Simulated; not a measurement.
How long does HSE06 take for BeSiP2?

The system is a crystal of composition BeSiP2. A run at the HSE06 level (8 atoms, 4×4×4 k mesh) took 77 s, on 4 threads of an Arm Neoverse V1. Every run below took under five minutes.

Cell: 8 atoms, space group I-42d, edges of 6.254 Å, angles of 131.7°, 131.7° and 70.7°, 16.69 Å³ per atom. Single points with forces, stress and bands on a path, computed with an electronic-structure code. Settings: no spin polarisation. Each one ran with 4 threads of an Arm Neoverse V1.

Method  Basis        k mesh  Gap (eV)  Pressure (GPa)  Largest force (eV/Å)  Wall time  Notes
PBE     PAW, 420 eV  8×8×8   1.20      1.1             0.186                 8.6 s
r²SCAN  PAW, 500 eV  8×8×8   1.47      0.0             0.000                 13 s       also fields on a grid
HSE06   PAW, 420 eV  4×4×4   1.87      −0.6            0.026                 77 s       also fields on a grid
PBE0    PAW, 420 eV  4×4×4   2.54      −0.7            0.010                 93 s

No ratio to PBE is drawn for r²SCAN, HSE06 or PBE0, since the runs differ in settings.

Starting cell: 8 atoms, space group I-42d, edges of 6.248 Å, angles of 131.7°, 131.7° and 70.7°, 16.65 Å³ per atom. Relaxations of cell and atoms, run with an electronic-structure code. Settings: an 8×8×8 k mesh; no spin polarisation. Each run used 1 thread of an Arm Neoverse V1.

Method  Basis        Relaxed volume (Å³/atom)  Gap (eV)  Wall time  Notes
PBE     PAW, 420 eV  16.84                     1.21      94 s       also fields on a grid
r²SCAN  PAW, 500 eV  16.69                     1.47      3.0 min

No cost ratio is given, since the runs differ in settings.

The HSE06 run was launched with:
    dft run input.yaml --threads 4 --pin off --max-ram 5529MiB --backend cpu --events-out ev --progress --plain --runs-dir out

Times are wall-clock times, each measured once on a shared host, where other jobs can slow it. The times of the program are those of a development build of December 2026. Gaps are read on the k mesh, which can miss the band edges. The results hold for the settings shown, and need not be converged.
